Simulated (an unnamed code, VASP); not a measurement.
# Li31F33 at 2 levels of theory: results, times and hardware

The system is a supercell of composition Li31F33 with a charge of +2 per cell. A run at the HSE06 level (64 atoms, 1×1×1 shifted k mesh) finished in 18 s in the unnamed code, on one NVIDIA GB200 GPU and 8 threads of an Arm Neoverse V2.

Cell: 64 atoms, edges of 8.015 Å, angles of 90°, 8.05 Å³ per atom. Single point with forces, populations and analysis of states, run with the unnamed code. Settings: plane waves to 420 eV with PAW; a 1×1×1 shifted k mesh; spin-polarised; symmetry off; total moment held. HSE06 took 18 s on one NVIDIA GB200 GPU and 8 threads of an Arm Neoverse V2. Result: gap 0.34 eV, largest force 0.283 eV/Å, net moment 2.00 μB.

At one k point in this cell, the results of HSE06 may be off.

The cell is the same as above. Single point with forces, stress, populations and fields on a grid, run with VASP 6.6.1. Settings: plane waves to 650 eV with PAW (F, Li_sv); a 1×1×1 shifted k mesh; spin-polarised; symmetry off; total moment held; PBEsol. Result: largest force 0.065 eV/Å, net moment 2.00 μB.

The HSE06 run was launched with `dft run in.yaml --threads 8 --pin off --max-ram 118750MiB --runs-dir r --events-out ev --progress --plain --backend cuda --devices 0, --max-vram 170GiB`.

Times are wall-clock times, each measured once on a shared host, where other jobs can slow it. Other jobs may have used the GPU too. The times of the unnamed code are those of a development build of December 2026. With spin, its times can include a search for a lower state. Gaps lie between the cell's highest filled and lowest empty level on the k mesh. The 1×1×1 mesh is coarse, and a denser one would cost more. Results belong to these settings; their convergence is not shown here.
